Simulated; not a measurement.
# The cost of calculations on CuB6

CuB6 has 7 atoms, and is taken here with a charge of −1 and with spin multiplicity 1. A run at the CCSD(T)/def2-TZVPD level (270 basis functions) needed 15 min, on 4 threads of an Arm Neoverse V2, building on an earlier run.

Neighbour distances: Cu–B 1.92 Å, B–B 1.61 to 1.72 Å. Single points, computed with an electronic-structure code. Settings: no search from other starts. Each one ran with 4 threads of an Arm Neoverse V2.

| Method | Basis | Energy (hartree) | Correlation energy (hartree) | HOMO–LUMO gap (eV) | Wall time | Notes |
| --- | --- | --- | --- | --- | --- | --- |
| PBE-D4 | def2-TZVPD (270 functions) | −1789.04766 | – | 1.81 | 5.5 s | started from an earlier run; also forces |
| r²SCAN-D4 | def2-TZVPD (270 functions) | −1789.39431 | – | 2.12 | 9.5 s | started from an earlier run |
| HF | STO-3G (48 functions) | −1766.04316 | – | 7.66 | 0.45 s |  |
| HSE06-D4 | def2-TZVPD (270 functions) | −1789.03385 | – | 2.55 | 6.5 s | started from an earlier run |
| LC-ωPBE | def2-TZVPD (270 functions) | −1789.09215 | – | 6.72 | 6.0 s | started from an earlier run |
| PBE0-D4 | def2-TZVPD (270 functions) | −1789.04721 | – | 3.25 | 7.5 s | started from an earlier run |
| RPA@PBE | def2-TZVPD (270 functions) | −1788.24260 | −1.54762 | – | 9.0 s | 15 frozen orbitals; started from an earlier run |
| CCSD(T) | def2-TZVPD (270 functions) | −1787.87247 | −1.08823 | – | 15 min | 15 frozen orbitals; started from an earlier run |

No ratio to PBE-D4/def2-TZVPD is drawn for the higher levels, since the runs differ in settings. The highest filled level lies above zero in at least one run, where the extra charge is then held only by the finite basis.

The CCSD(T)/def2-TZVPD run was launched with `dft run in.yaml --threads 4 --pin off --events-out ev --progress --plain --max-ram 4787MiB`.

Each time is the wall time of a single run on a shared host, where other jobs can slow it. The program was a development build of December 2026, and later builds may differ in speed. The results hold for the settings shown, and need not be converged.
